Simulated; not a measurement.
What r²SCAN and CCSD(T) cost for CH4AlS

CH4AlS (SMILES [CH2]1[AlH2-][S]1) has 7 atoms, and is taken here with a charge of −1 and with spin multiplicity 1. A run at the CCSD(T)/def2-SVPD level (103 basis functions) needed 2.4 s, on 2 threads of an Arm Neoverse V1. Every run below took under ten seconds.

Neighbour distances include: Al–S 2.27 Å, C–S 1.88 Å, Al–C 1.97 Å, Al–H 1.62 Å. Single points, computed with an electronic-structure code. Hardware for each run: 2 threads of an Arm Neoverse V1.

Method   Basis                        Energy (hartree)  Correlation energy (hartree)  HOMO–LUMO gap (eV)  Wall time  Notes
PBE0     def2-TZVPD (162 functions)   −680.92132        –                             4.95                3.6 s      also forces
MP2      def2-TZVPPD (204 functions)  −680.16896        −0.45514                      –                   3.0 s      11 frozen orbitals
CCSD(T)  def2-SVPD (103 functions)    −679.88758        −0.43180                      –                   2.4 s      11 frozen orbitals

No ratio to PBE0/def2-TZVPD is drawn for MP2/def2-TZVPPD or CCSD(T)/def2-SVPD, since the runs differ in settings.

Another geometry was used too. Neighbour distances include: Al–S 2.21 Å, C–S 1.94 Å, Al–C 1.99 Å, Al–H 1.58 Å. Single point, computed with an electronic-structure code. Settings: def2-SVPD (103 functions); no search from other starts. r²SCAN-D4 took 1.6 s on 2 threads of an Arm Neoverse V1. Result: energy −680.88844 hartree.

The CCSD(T)/def2-SVPD run was launched with:
    dft run input.yaml --threads 2 --pin off --max-ram 4350MiB --events-out events.jsonl --progress --plain --runs-dir runs

Each time is the wall time of a single run on a host shared with other jobs, which makes it rough. The program was a development build of December 2026, and later builds may differ in speed. Unless noted, its times include a search for a lower state from other starts. The results hold for the settings shown, and need not be converged.
